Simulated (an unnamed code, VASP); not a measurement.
# The cost of calculations on MgPbO2

The system is a crystal of composition MgPbO2. A relaxation of cell and atoms at the r²SCAN+rVV10 level (8 atoms, 6×6×6 k mesh) took 56 min in VASP, with 1 MPI rank on an AMD EPYC (Zen 5).

Starting cell: 8 atoms, space group I4_1/amd, edges of 5.797 Å, angles of 130.2°, 130.2° and 73.1°, 13.87 Å³ per atom. Relaxation of cell and atoms, run with VASP 6.6.1. Settings: plane waves to 660 eV with PAW (Mg, O, Pb_d); a 6×6×6 k mesh; no spin polarisation. r²SCAN+rVV10 took 56 min with 1 MPI rank on an AMD EPYC (Zen 5). Result: relaxed volume 13.86 Å³/atom, gap 1.18 eV.

The time of r²SCAN+rVV10 includes a first relaxation with PBE, which took 8.0 min.

Starting cell: 16 atoms, space group P1, edges of 11.548, 5.748 and 5.798 Å, angles of 130.6°, 129.7° and 74.2°, 13.63 Å³ per atom. Relaxation of cell and atoms, run with the unnamed code. Further output: fields on a grid. Settings: plane waves to 420 eV with PAW; a 6×6×6 k mesh; no spin polarisation; PBEsol. Result: relaxed volume 15.56 Å³/atom, gap 2.49 eV.

Each step of the r²SCAN+rVV10 run was launched with `mpirun -np 1 vasp_std > vasp.out`.

Times are wall-clock times, each measured once on a host shared with other jobs, which makes it rough. The unnamed code was a development build of December 2026. Gaps are read on the k mesh, which can miss the band edges. Results belong to these settings; their convergence is not shown here.
